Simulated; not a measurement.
# Ga16Sb10As6 at 2 levels of theory: results, times and hardware

The system is an interface cell of composition Ga16Sb10As6. A run at the HSE06 level (32 atoms, 4×3×1 k mesh) needed 2.5 min, on one NVIDIA H100 GPU and 4 threads of an AMD EPYC 7R13 (Zen 3). Every run below took under five minutes.

Cell: 32 atoms, edges of 4.002, 5.660 and 34.987 Å, angles of 90°. Single point with forces, populations and analysis of states, computed with an electronic-structure code. Settings: plane waves to 420 eV with PAW; a 4×3×1 k mesh; no spin polarisation. HSE06 took 2.5 min on one NVIDIA H100 GPU and 4 threads of an AMD EPYC 7R13 (Zen 3). Result: gap 0.17 eV, largest force 0.114 eV/Å.

Another structure of this composition, at the start: 32 atoms, edges of 4.002, 5.660 and 34.823 Å, angles of 90°. Relaxation of the atoms and part of the cell, computed with an electronic-structure code. Further output: populations. Settings: plane waves to 420 eV with PAW; a 6×4×1 k mesh; no spin polarisation. PBEsol took 55 s on one NVIDIA H100 GPU and 4 threads of an AMD EPYC 7R13 (Zen 3). Result: no gap.

The HSE06 run was launched with `dft run in.yaml --threads 4 --pin off --max-ram 61750MiB --runs-dir r --events-out ev --progress --plain --backend cuda --devices 0, --max-vram 37GiB`.

Each time is the wall time of a single run on a shared host, where other jobs can slow it. Other jobs may have used the GPU too. The times of the program are those of a development build of December 2026. Gaps lie between the cell's highest filled and lowest empty level on the k mesh. The results hold for the settings shown, and need not be converged.
